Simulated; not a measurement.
# Nb2O4: results and run times by method

Nb2O4 has 6 atoms, and is taken here with a charge of −1 and with spin multiplicity 2. A run at the RPA@PBE/def2-TZVPD level (240 basis functions) took 9.0 s, on 4 threads of an Intel Xeon at 2.6 GHz, building on an earlier run. Every run below took under ten seconds.

Neighbour distances: Nb–Nb 2.96 Å, Nb–O 1.73 Å. Single points, computed with an electronic-structure code. Settings: unrestricted; no search from other starts. Each one ran with 4 threads of an Intel Xeon at 2.6 GHz.

| Method | Basis | Energy (hartree) | Correlation energy (hartree) | Wall time | Notes |
| --- | --- | --- | --- | --- | --- |
| LDA | def2-TZVPD (240 functions) | −412.94783 | – | 2.1 s | core potential; started from an earlier run |
| revPBE-D4 | def2-TZVPD (240 functions) | −415.29945 | – | 3.8 s | core potential; started from an earlier run |
| r²SCAN-D4 | def2-TZVPD (240 functions) | −415.17404 | – | 8.5 s | core potential; started from an earlier run |
| HF | STO-3G (74 functions) | −7727.43735 | – | 1.9 s |  |
| PBE0-D4 | def2-TZVPD (240 functions) | −414.88787 | – | 7.0 s | core potential; started from an earlier run |
| MP2 | def2-TZVPD (240 functions) | −414.28110 | −1.83166 | 7.5 s | 4 frozen orbitals; core potential; started from an earlier run |
| RPA@PBE | def2-TZVPD (240 functions) | −414.88948 | −2.57788 | 9.0 s | 4 frozen orbitals; core potential; started from an earlier run |

No ratio to LDA/def2-TZVPD is drawn for the higher levels, because of a start from an earlier run. The highest filled level lies above zero in at least one run, where the extra charge is then held only by the finite basis. ⟨S²⟩ of the unrestricted determinant reaches 2.16, against 0.75 for a pure spin state.

The RPA@PBE/def2-TZVPD run was launched with `dft run in.yaml --threads 4 --pin off --events-out ev --progress --plain --max-ram 4787MiB`.

Times are wall-clock times, each measured once on a shared host, where other jobs can slow it. The program was a development build of December 2026, and later builds may differ in speed. Results belong to these settings; their convergence is not shown here.
